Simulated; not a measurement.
# How long does CCSD(T) take for CH2FNSn?

CH2FNSn (SMILES N#[C][SnH2][F]) has 6 atoms, and is taken here as neutral and with spin multiplicity 1. A run at the CCSD(T)/def2-QZVPP level (313 basis functions) needed 5.5 s, on one NVIDIA H100 GPU and 2 threads of an AMD EPYC 7R13 (Zen 3).

Neighbour distances: Sn–F 1.91 Å, Sn–C 2.10 Å, C–N 1.15 Å, Sn–H 1.69 Å. Single points, computed with an electronic-structure code. Settings: core potential.

| Method | Basis | Energy (hartree) | Correlation energy (hartree) | HOMO–LUMO gap (eV) | Dipole (D) | Wall time | Hardware | Notes |
| --- | --- | --- | --- | --- | --- | --- | --- | --- |
| LDA | def2-TZVPP (171 functions) | −406.49505 | – | 5.84 | – | 1.3 s | 2 threads, AMD EPYC 7R13 (Zen 3) |  |
| revPBE-D4 | def2-TZVPP (171 functions) | −408.27826 | – | 6.05 | – | 1.9 s | 2 threads, AMD EPYC 7R13 (Zen 3) |  |
| B97M-V | def2-TZVPP (171 functions) | −408.24234 | – | 6.54 | – | 4.8 s | 2 threads, AMD EPYC 7R13 (Zen 3) |  |
| r²SCAN-D4 | def2-TZVPP (171 functions) | −408.26725 | – | 6.62 | 4.16 | 3.2 s | 2 threads, AMD EPYC 7R13 (Zen 3) | also forces |
| CAM-B3LYP-D4 | def2-TZVPP (171 functions) | −408.20392 | – | 10.58 | – | 3.4 s | 2 threads, AMD EPYC 7R13 (Zen 3) |  |
| HSE06-D4 | def2-TZVPP (171 functions) | −408.06816 | – | 7.48 | – | 3.2 s | 2 threads, AMD EPYC 7R13 (Zen 3) |  |
| PBE0-D4 | def2-TZVPP (171 functions) | −408.07898 | – | 8.25 | – | 2.4 s | 2 threads, AMD EPYC 7R13 (Zen 3) |  |
| B2PLYP | def2-TZVPP (171 functions) | −407.95227 | – | – | – | 4.2 s | 2 threads, AMD EPYC 7R13 (Zen 3) | 7 frozen orbitals |
| RPA@PBE | def2-TZVPP (171 functions) | −407.66226 | −1.35693 | – | – | 3.4 s | 2 threads, AMD EPYC 7R13 (Zen 3) | 7 frozen orbitals |
| CCSD(T) | def2-TZVPP (171 functions) | −407.30894 | −0.94624 | – | – | 3.2 s | 1 × NVIDIA H100 + 2 threads, AMD EPYC 7R13 (Zen 3) | 7 frozen orbitals |
| CCSD(T) | def2-QZVPP (313 functions) | −407.55428 | −1.18052 | – | – | 5.5 s | 1 × NVIDIA H100 + 2 threads, AMD EPYC 7R13 (Zen 3) | 7 frozen orbitals |

At the same numerical settings on the same kind of machine, RPA@PBE/def2-TZVPP took about 0.70 times as long as B97M-V/def2-TZVPP. A ratio under one can come from fewer iterations or a quieter host. No ratio to B97M-V/def2-TZVPP is drawn for the other higher levels, because of different hardware or settings or possibly different loads on the hosts.

The CCSD(T)/def2-QZVPP run was launched with `dft run in.yaml --threads 2 --pin off --events-out ev --progress --plain --max-ram 22528MiB --backend cuda --devices 0, --max-vram 18GiB`.

Each time is the wall time of a single run on a host shared with other jobs, which makes it rough. Other jobs may have used the GPU too. The program was a development build of December 2026, and later builds may differ in speed. Unless noted, its times include a search for a lower state from other starts. The results hold for the settings shown, and need not be converged.
